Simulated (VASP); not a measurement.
The cost of calculations on Mn2Al3

The system is a crystal of composition Mn2Al3. A run at the r²SCAN level (20 atoms, 4×4×4 k mesh) needed 22 min in VASP, with 1 MPI rank on an Intel Xeon.

Cell: 20 atoms, space group P4_132, edges of 6.333 Å, angles of 90°, 12.70 Å³ per atom. Single points with forces, stress and fields on a grid, run with VASP 6.6.1. Hardware for each run: 1 MPI rank on an Intel Xeon.

Method  Basis                    k mesh  Gap (eV)  Pressure (GPa)  Largest force (eV/Å)  Wall time  Notes
PBEsol  PAW (Al, Mn_pv), 500 eV  6×6×6   none      0.0             0.063                 8.2 min    no spin polarisation
r²SCAN  PAW (Al, Mn_pv), 550 eV  4×4×4   none      0.2             0.024                 22 min     spin-polarised; also populations

No ratio is drawn from the two times, since the runs differ in settings. The time of r²SCAN includes a first step with PBE, which took 9.4 min.

Each step of the r²SCAN run was launched with:
    mpirun -np 1 vasp_std > vasp.out

Each time is the wall time of a single run on a host shared with other jobs, which makes it rough. Some runs may not have reached the lowest state. The results hold for the settings shown, and need not be converged.
